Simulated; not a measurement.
# CH3AlBrFTe: results and run times by method

CH3AlBrFTe (SMILES C=[Te+][AlH-]([F])[Br]) has 8 atoms, and is taken here as neutral and with spin multiplicity 1. A run at the r²SCAN-D4/def2-SVP level (119 basis functions) took 2.9 s, on 2 threads of an Arm Neoverse V1.

Neighbour distances include: Al–Te 2.78 Å, C–Te 1.96 Å, Al–Br 2.26 Å, Al–F 1.66 Å. Single points, run with an electronic-structure code. Each run used 2 threads of an Arm Neoverse V1.
- r²SCAN-D4 (def2-SVP, 119 functions; no search from other starts; core potential): 2.9 s; energy −3223.96097 hartree
- HF (STO-3G, 67 functions): 0.79 s; energy −9468.05229 hartree

No cost ratio is given, since the runs differ in settings.

The r²SCAN-D4/def2-SVP run was launched with `dft run input.yaml --threads 2 --pin off --max-ram 4350MiB --events-out events.jsonl --progress --plain --runs-dir runs`.

Each time is the wall time of a single run on a shared host, where other jobs can slow it. The times of the program are those of a development build of December 2026. Unless noted, its times include a search for a lower state from other starts. Results belong to these settings; their convergence is not shown here.
